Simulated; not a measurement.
# How long does CCSDT(Q) take for SiPN?

SiPN has 3 atoms, and is taken here as neutral and with spin multiplicity 1. A run at the CCSDT(Q)/cc-pVTZ level (98 basis functions) finished in 46 s, on one NVIDIA H100 GPU and 2 threads of an AMD EPYC 7R13 (Zen 3). Every run below took under five minutes.

Neighbour distances: P–N 1.57 Å, Si–N 1.63 Å. Single points, run with an electronic-structure code.

| Method | Basis | Energy (hartree) | Correlation energy (hartree) | Wall time | Hardware | Notes |
| --- | --- | --- | --- | --- | --- | --- |
| PBE | cc-pVTZ (98 functions) | −685.22644 | – | 12 s | 1 thread, AMD EPYC 7R13 (Zen 3) | unrestricted |
| B97M-V | cc-pVTZ (98 functions) | −685.41546 | – | 35 s | 1 thread, AMD EPYC 7R13 (Zen 3) | unrestricted |
| r²SCAN | cc-pVTZ (98 functions) | −685.50771 | – | 28 s | 1 thread, AMD EPYC 7R13 (Zen 3) | unrestricted |
| HF | cc-pVTZ (98 functions) | −684.12429 | – | 14 s | 1 thread, AMD EPYC 7R13 (Zen 3) | unrestricted |
| B3LYP | cc-pVTZ (98 functions) | −685.62506 | – | 8.0 s | 1 thread, AMD EPYC 7R13 (Zen 3) | unrestricted |
| PBE0 | cc-pVTZ (98 functions) | −685.26947 | – | 13 s | 1 thread, AMD EPYC 7R13 (Zen 3) | unrestricted |
| ωB97M-V | cc-pVTZ (98 functions) | −685.53170 | – | 38 s | 1 thread, AMD EPYC 7R13 (Zen 3) | unrestricted |
| B2PLYP | cc-pVTZ (98 functions) | −685.30798 | – | 15 s | 1 thread, AMD EPYC 7R13 (Zen 3) | 11 frozen orbitals; unrestricted |
| RPA@PBE | cc-pVTZ (98 functions) | −684.76733 | −0.68483 | 16 s | 1 thread, AMD EPYC 7R13 (Zen 3) | 11 frozen orbitals; unrestricted |
| FIC-NEVPT4(SD)(10,7) | STO-3G (23 functions) | −676.31620 | – | 0.69 s | 1 thread, Intel Xeon 6975P-C (Granite Rapids) | no search from other starts |
| CCSD(T) | cc-pVTZ (98 functions) | −684.55612 | −0.47510 | 14 s | 1 thread, AMD EPYC 7R13 (Zen 3) | 11 frozen orbitals |
| CCSD(T) | def2-QZVPP (197 functions) | −684.59926 | −0.50177 | 97 s | 1 thread, Arm Neoverse V1 | 11 frozen orbitals |
| CCSDT(Q) | cc-pVDZ (50 functions) | −684.43210 | −0.40017 | 9.5 s | 1 thread, Intel Xeon 6975P-C (Granite Rapids) | 11 frozen orbitals |
| CCSDT(Q) | cc-pVTZ (98 functions) | −684.56420 | −0.48318 | 46 s | 1 × NVIDIA H100 + 2 threads, AMD EPYC 7R13 (Zen 3) | 11 frozen orbitals |

No ratio to PBE/cc-pVTZ is drawn for the higher levels, because of different hardware or settings or searches for a lower state. ⟨S²⟩ of the unrestricted determinant reaches 1.18, against 0.00 for a pure spin state. CCSDT(Q)/cc-pVTZ lies 8.08 millihartree below CCSD(T)/cc-pVTZ. A busy host probably lengthened the run of CCSDT(Q)/cc-pVTZ.

The CCSDT(Q)/cc-pVTZ run was launched with `dft run in.yaml --threads 2 --pin off --events-out ev --progress --plain --max-ram 24576MiB --backend cuda --devices 0, --max-vram 18GiB`.

Times are wall-clock times, each measured once on a shared host, where other jobs can slow it. Other jobs may have used the GPU too. The program was a development build of December 2026, and later builds may differ in speed. Unless noted, its times include a search for a lower state from other starts. Results belong to these settings; their convergence is not shown here.
